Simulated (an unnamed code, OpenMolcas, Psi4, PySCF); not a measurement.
What PBE and CCSD(T) cost for CsBr

CsBr (SMILES [Br][Cs]) has 2 atoms, and is taken here as neutral and with spin multiplicity 3, which need not be its ground state. A run at the CCSD(T)/def2-TZVPP level (84 basis functions) finished in 38 s in the unnamed code, on 1 thread of an Arm Neoverse V1.

Neighbour distances: Cs–Br 3.07 Å. Single points, run with the unnamed code. Settings: def2-TZVPP (84 functions); unrestricted; core potential. Each run used 1 thread of an Arm Neoverse V1.

Method   Energy (hartree)  Correlation energy (hartree)  Wall time  Notes
PBE      −2593.85375       –                             67 s
SVWN5    −2590.61570       –                             17 s
HF       −2592.22766       –                             12 s
B3LYP    −2594.27260       –                             35 s
HSE06    −2593.93948       –                             1.9 min
PBE0     −2593.93620       –                             65 s
B2PLYP   −2593.78267       –                             2.3 min    9 frozen orbitals
MP2      −2592.62123       −0.39357                      18 s       9 frozen orbitals
RPA@PBE  −2592.84014       −0.63295                      2.0 min    9 frozen orbitals
CCSD(T)  −2592.65590       −0.42824                      38 s       9 frozen orbitals

No ratio to PBE is drawn for the higher levels, because of different settings or searches for a lower state. MP2 gives 92 % of the correlation energy of CCSD(T).

The geometry is the same as above. Single points, computed with Psi4 1.11. Settings: def2-TZVPP (84 functions); unrestricted; core potential.

Method      Energy (hartree)  Correlation energy (hartree)  Dipole (D)  Hardware                                                Notes
revPBE      −2594.04372       –                             0.90        1 thread, Intel Xeon Platinum 8375C (Ice Lake)
r²SCAN      −2594.22519       –                             1.36        1 thread, Intel Xeon at 2.5 GHz (Skylake/Cascade Lake)
HF          −2592.22753       –                             3.10        1 thread, Intel Xeon 6975P-C (Granite Rapids)
HSE06       −2593.91745       –                             1.02        1 thread, Intel Xeon at 2.5 GHz (Skylake/Cascade Lake)  also forces
DSD-PBEP86  −2593.30866       –                             –           1 thread, Intel Xeon at 2.5 GHz (Skylake/Cascade Lake)  9 frozen orbitals; density fitting for correlation
MP2         −2592.62148       −0.39396                      –           1 thread, Intel Xeon 6975P-C (Granite Rapids)           9 frozen orbitals
MP3         −2592.64067       −0.41314                      –           1 thread, Intel Xeon at 2.5 GHz (Skylake/Cascade Lake)  9 frozen orbitals
CCSD        −2592.64450       −0.41697                      –           1 thread, Intel Xeon 6975P-C (Granite Rapids)           9 frozen orbitals

MP2 gives 94 % of the correlation energy of CCSD.

The geometry is the same as above. Single points, run with PySCF 2.14.0. Settings: def2-TZVPP (84 functions); unrestricted; core potential. Hardware for each run: 1 thread of an Arm Neoverse V2.

Method   Energy (hartree)  Correlation energy (hartree)  Dipole (D)  Notes
PBE      −2593.85268       –                             0.77
r²SCAN   −2594.22502       –                             1.36
PBE0     −2593.93590       –                             1.12
B2PLYP   −2593.78190       –                             –           9 frozen orbitals
CCSD(T)  −2592.65642       −0.42890                      –           9 frozen orbitals

The geometry is the same as above. Single points, computed with OpenMolcas 26.06. Settings: def2-TZVPP (84 functions); unrestricted; core potential. Each run used 1 thread of an Arm Neoverse V1.

Method  Energy (hartree)  Dipole (D)
PBE     −2593.85375       1.11
r²SCAN  −2594.22689       1.53
HF      −2592.22766       2.53
PBE0    −2593.93617       1.50

The CCSD(T) (unnamed code) run was launched with:
    dft run job.yaml --threads 1 --pin off --max-ram 3480MiB --events-out events.jsonl --progress --plain --runs-dir runs

Each time is the wall time of a single run on a host shared with other jobs, which makes it rough. The times of the unnamed code are those of a development build of December 2026. Unless noted, its times include a search for a lower state from other starts. The results hold for the settings shown, and need not be converged.
